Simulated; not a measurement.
# C3H3KO at 2 levels of theory: results, times and hardware

C3H3KO has 8 atoms, and is taken here as neutral and with spin multiplicity 1. A run at the r²SCAN-D4/def2-SVP level (95 basis functions) took 3.0 s, on 2 threads of an Intel Xeon at 2.5 GHz (Skylake/Cascade Lake).

Neighbour distances include: K–O 2.30 Å, K–C 2.45 Å, C–O 1.44 to 1.47 Å, C–C 1.34 to 1.50 Å. Single points, computed with an electronic-structure code. Each one ran with 2 threads of an Intel Xeon at 2.5 GHz (Skylake/Cascade Lake).
- r²SCAN-D4 (def2-SVP, 95 functions; no search from other starts): 3.0 s; energy −790.81003 hartree, HOMO–LUMO gap 2.87 eV
- HF (STO-3G, 36 functions): 0.47 s; energy −780.77001 hartree

No ratio is drawn from the two times, since the runs differ in settings.

The r²SCAN-D4/def2-SVP run was launched with `dft run input.yaml --threads 2 --pin off --max-ram 4350MiB --events-out events.jsonl --progress --plain --runs-dir runs`.

Times are wall-clock times, each measured once on a host shared with other jobs, which makes it rough. The program was a development build of December 2026, and later builds may differ in speed. Unless noted, its times include a search for a lower state from other starts. The results hold for the settings shown, and need not be converged.
